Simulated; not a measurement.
# The cost of calculations on VO2

VO2 has 3 atoms, and is taken here as neutral and with spin multiplicity 4, which need not be its ground state. A run at the RPA@PBE/def2-TZVP level (107 basis functions) took 2.5 s, on 2 threads of an Arm Neoverse V2, building on an earlier run. Every run below took under a minute.

Neighbour distances: V–O 1.82 Å, O–O 1.41 Å. Single points, computed with an electronic-structure code. Settings: def2-TZVP (107 functions); unrestricted; started from an earlier run. Each one ran with 2 threads of an Arm Neoverse V2.

| Method | Energy (hartree) | Correlation energy (hartree) | Wall time | Notes |
| --- | --- | --- | --- | --- |
| BLYP-D4 | −1094.45837 | – | 2.1 s | no search from other starts |
| PBE-D4 | −1094.05822 | – | 2.1 s | no search from other starts |
| B97M-V | −1094.13517 | – | 7.5 s | no search from other starts |
| r²SCAN-D4 | −1094.32346 | – | 3.9 s | no search from other starts |
| HF | −1092.55224 | – | 3.5 s | no search from other starts |
| LC-ωPBE | −1094.11908 | – | 6.0 s | no search from other starts |
| PBE0-D4 | −1094.03850 | – | 7.5 s |  |
| ωB97M-V | −1094.29215 | – | 26 s | no search from other starts |
| B2PLYP | −1094.12183 | – | 8.0 s | 7 frozen orbitals; no search from other starts |
| MP2 | −1093.35518 | −0.80293 | 3.2 s | 7 frozen orbitals; no search from other starts |
| RPA@PBE | −1093.75156 | −1.30733 | 2.5 s | 7 frozen orbitals; no search from other starts |

No ratio to PBE-D4 is drawn for the higher levels, because of different settings or a start from an earlier run. ⟨S²⟩ of the unrestricted determinant reaches 3.92, against 3.75 for a pure spin state.

The RPA@PBE run was launched with `dft run in.yaml --threads 2 --pin off --events-out ev --progress --plain --max-ram 4352MiB`.

Times are wall-clock times, each measured once on a host shared with other jobs, which makes it rough. The times of the program are those of a development build of December 2026. Unless noted, its times include a search for a lower state from other starts. The results hold for the settings shown, and need not be converged.
